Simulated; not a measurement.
# How long does HSE06 take for In15O23Cl?

The system is a supercell of composition In15O23Cl with a charge of −2 per cell. A run at the HSE06 level (39 atoms, 1×1×1 shifted k mesh) needed 42 s, on 8 threads of an Intel Xeon Platinum 8259CL (Cascade Lake), building on an earlier run.

Cell: 39 atoms, edges of 8.910 Å, angles of 109.5°, 13.96 Å³ per atom. Single points with forces, computed with an electronic-structure code. Settings: a 1×1×1 shifted k mesh; no spin polarisation. Hardware for each run: 8 threads of an Intel Xeon Platinum 8259CL (Cascade Lake).

| Method | Basis | Gap (eV) | Largest force (eV/Å) | Wall time | Notes |
| --- | --- | --- | --- | --- | --- |
| PBE | PAW (an earlier set), 550 eV | 3.46 | 0.004 | 6.4 s |  |
| r²SCAN | PAW (an earlier set), 500 eV | 3.97 | 0.223 | 8.4 s |  |
| HSE06 | PAW (an earlier set), 420 eV | 5.00 | 0.346 | 42 s | started from an earlier run; also populations and analysis of states |

No ratio to PBE is drawn for r²SCAN or HSE06, since the runs differ in settings.

The HSE06 run was launched with `dft run input.yaml --threads 8 --pin off --max-ram 18841MiB --backend cpu --events-out ev --progress --plain --runs-dir out`.

Times are wall-clock times, each measured once on a shared host, where other jobs can slow it. The times of the program are those of a development build of December 2026. Gaps lie between the cell's highest filled and lowest empty level on the k mesh. The 1×1×1 mesh is coarse, and a denser one would cost more. Results belong to these settings; their convergence is not shown here.
